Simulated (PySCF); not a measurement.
# C3H14F2OSi5 at 2 levels of theory: results, times and hardware

C3H14F2OSi5 (SMILES C[SiH]1[SiH](O[SiH3])[Si](C)(C)[Si]1(F)F) has 25 atoms, and is taken here as neutral and with spin multiplicity 1. An NMR calculation at the PBE0/pcSseg-1 level (292 basis functions) took 91 s in PySCF, on 1 thread of an Intel Xeon 6975P-C (Granite Rapids). Every run below took under five minutes.

Neighbour distances include: Si–Si 2.35 to 2.39 Å, Si–F 1.62 Å, Si–O 1.61 to 1.65 Å, Si–C 1.91 Å. NMR calculation with field gradients, computed with PySCF 2.14.0 (with in-house routines). Settings: pcSseg-1 (292 functions); density fitting. PBE0 took 91 s on 1 thread of an Intel Xeon 6975P-C (Granite Rapids). Result: mean C shielding 193.3 ppm, mean H shielding 29.57 ppm, HOMO–LUMO gap 4.63 eV.

Another geometry was used too. Neighbour distances include: Si–Si 2.39 to 2.41 Å, Si–F 1.61 Å, Si–O 1.65 to 1.69 Å, Si–C 1.92 to 1.93 Å. NMR calculation, run with PySCF 2.14.0 (with in-house routines). Settings: pcSseg-1 (292 functions); density fitting; continuum solvent, acetone. OLYP took 57 s on 1 thread of an Intel Xeon 6975P-C (Granite Rapids). Result: mean C shielding 186.4 ppm, mean H shielding 29.43 ppm, HOMO–LUMO gap 3.19 eV.

Times are wall-clock times, each measured once on a shared host, where other jobs can slow it. The results hold for the settings shown, and need not be converged.
